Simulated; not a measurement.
# How long does r²SCAN take for CH2GeZn?

CH2GeZn has 5 atoms, and is taken here as neutral and with spin multiplicity 1. A run at the r²SCAN-D4/def2-SVP level (87 basis functions) took 3.3 s, on 1 thread of an Arm Neoverse V1. Every run below took under ten seconds.

Neighbour distances: Ge–C 1.83 Å, Zn–C 1.97 Å, Ge–H 1.62 Å, C–H 1.09 Å. Single points, computed with an electronic-structure code. Each one ran with 1 thread of an Arm Neoverse V1.

| Method | Basis | Energy (hartree) | Wall time | Notes |
| --- | --- | --- | --- | --- |
| r²SCAN-D4 | def2-SVP (87 functions) | −3894.99215 | 3.3 s | no search from other starts |
| HF | STO-3G (43 functions) | −3847.48041 | 2.5 s |  |

No cost ratio is given, since the runs differ in settings.

The r²SCAN-D4/def2-SVP run was launched with `dft run input.yaml --threads 1 --pin off --max-ram 2610MiB --events-out events.jsonl --progress --plain --runs-dir runs`.

Each time is the wall time of a single run on a host shared with other jobs, which makes it rough. The program was a development build of December 2026, and later builds may differ in speed. Unless noted, its times include a search for a lower state from other starts. Results belong to these settings; their convergence is not shown here.
